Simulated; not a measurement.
# The cost of calculations on Mo16Cl

The system is a slab of composition Mo16Cl. A run at the r²SCAN level (17 atoms, 5×6×1 k mesh) took 2.1 min, on 4 threads of an Intel Xeon at 2.5 GHz (Skylake/Cascade Lake).

Cell: 17 atoms, edges of 6.300, 5.456 and 23.182 Å, angles of 90°, 90° and 54.7°. Single points with forces, run with an electronic-structure code. Settings: a 5×6×1 k mesh; no spin polarisation. Each one ran with 4 threads of an Intel Xeon at 2.5 GHz (Skylake/Cascade Lake).

| Method | Basis | Gap (eV) | Largest force (eV/Å) | Wall time |
| --- | --- | --- | --- | --- |
| PBE | PAW, 420 eV | none | 0.887 | 51 s |
| revPBE-D3(BJ) | PAW, 420 eV | none | 0.786 | 55 s |
| r²SCAN | PAW, 500 eV | none | 0.967 | 2.1 min |

No ratio to PBE is drawn for r²SCAN, since the runs differ in settings. The forces show that the atoms are well away from equilibrium.

The r²SCAN run was launched with `dft run input.yaml --threads 4 --pin off --max-ram 8192MiB --backend cpu --events-out ev --progress --plain --runs-dir out`.

Each time is the wall time of a single run on a shared host, where other jobs can slow it. The times of the program are those of a development build of December 2026. The results hold for the settings shown, and need not be converged.
